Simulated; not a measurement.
How long does CCSD(T) take for LiSiH3O?

LiSiH3O has 6 atoms, and is taken here as neutral and with spin multiplicity 1. A run at the CCSD(T)/def2-TZVPP level (134 basis functions) needed 3.3 s, on 2 threads of an AMD EPYC 9B45 (Zen 5). Every run below took under ten seconds.

Neighbour distances: Si–O 2.17 Å, Li–Si 2.55 Å, Si–H 1.54 Å, O–H 0.96 Å. Single points, run with an electronic-structure code. Settings: def2-TZVPP (134 functions). Each one ran with 2 threads of an AMD EPYC 9B45 (Zen 5).

Method     Energy (hartree)  Correlation energy (hartree)  HOMO–LUMO gap (eV)  Wall time  Notes
PBE-D4     −373.75641        –                             –                   0.70 s
r²SCAN-D4  −373.93099        –                             –                   0.90 s
B3LYP-D4   −374.04370        –                             –                   0.60 s
PBE0-D4    −373.78418        –                             2.51                0.60 s
ωB97M-V    −373.94835        –                             –                   1.9 s
CCSD(T)    −373.41305        −0.46286                      –                   3.3 s      6 frozen orbitals

At the same numerical settings on the same kind of machine, CCSD(T) took about 1.8 times as long as ωB97M-V.

The CCSD(T) run was launched with:
    dft run in.yaml --threads 2 --pin off --events-out ev --progress --plain --max-ram 4352MiB

Times are wall-clock times, each measured once on a shared host, where other jobs can slow it. The program was a development build of December 2026, and later builds may differ in speed. Unless noted, its times include a search for a lower state from other starts. The results hold for the settings shown, and need not be converged.
